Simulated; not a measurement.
# How long does CCSD(T) take for CH5BFN?

CH5BFN (SMILES NBCF) has 9 atoms, and is taken here as neutral and with spin multiplicity 1. A run at the CCSD(T)/def2-TZVPP level (194 basis functions) needed 70 s, on 2 threads of an Arm Neoverse V1. Every run below took under five minutes.

Neighbour distances include: C–F 1.40 Å, B–N 1.38 Å, B–C 1.57 Å, N–H 1.00 to 1.01 Å. Single points, run with an electronic-structure code. Hardware for each run: 2 threads of an Arm Neoverse V1.

| Method | Basis | Energy (hartree) | Correlation energy (hartree) | HOMO–LUMO gap (eV) | Dipole (D) | Wall time | Notes |
| --- | --- | --- | --- | --- | --- | --- | --- |
| BLYP-D4 | def2-TZVPP (194 functions) | −220.64013 | – | 6.55 | – | 2.2 s |  |
| revPBE-D4 | def2-TZVPP (194 functions) | −220.63373 | – | 6.52 | – | 2.2 s |  |
| B97M-V | def2-TZVPP (194 functions) | −220.65528 | – | 7.31 | – | 9.0 s |  |
| r²SCAN-D4 | def2-TZVPP (194 functions) | −220.57588 | – | 7.21 | 1.45 | 5.0 s | also forces |
| HF | def2-SVPD (123 functions) | −219.23766 | – | – | 1.60 | 1.4 s | no search from other starts; also forces |
| BHLYP-D4 | def2-TZVPP (194 functions) | −220.59174 | – | 11.33 | – | 3.4 s |  |
| HSE06-D4 | def2-TZVPP (194 functions) | −220.43758 | – | 8.28 | – | 2.9 s |  |
| PBE0-D4 | def2-TZVPP (194 functions) | −220.44915 | – | 9.07 | – | 2.8 s |  |
| B2PLYP | def2-TZVPP (194 functions) | −220.53112 | – | – | – | 4.5 s | 4 frozen orbitals |
| MP2 | def2-QZVPP (378 functions) | −220.28884 | −0.79345 | – | – | 19 s | 4 frozen orbitals |
| RPA@PBE | def2-TZVPP (194 functions) | −220.63142 | −1.18784 | – | – | 5.0 s | 4 frozen orbitals |
| CCSD(T) | def2-TZVPP (194 functions) | −220.27739 | −0.79222 | – | – | 70 s | 4 frozen orbitals |

At the same numerical settings on the same kind of machine, B2PLYP/def2-TZVPP took about 2.0 times as long as BLYP-D4/def2-TZVPP, RPA@PBE/def2-TZVPP about 2.3 times and CCSD(T)/def2-TZVPP about 31 times. No ratio to BLYP-D4/def2-TZVPP is drawn for r²SCAN-D4/def2-TZVPP or MP2/def2-QZVPP, since the runs differ in settings.

The CCSD(T)/def2-TZVPP run was launched with `dft run in.yaml --threads 2 --pin off --events-out ev --progress --plain --max-ram 4352MiB`.

Each time is the wall time of a single run on a shared host, where other jobs can slow it. The times of the program are those of a development build of December 2026. Unless noted, its times include a search for a lower state from other starts. The results hold for the settings shown, and need not be converged.
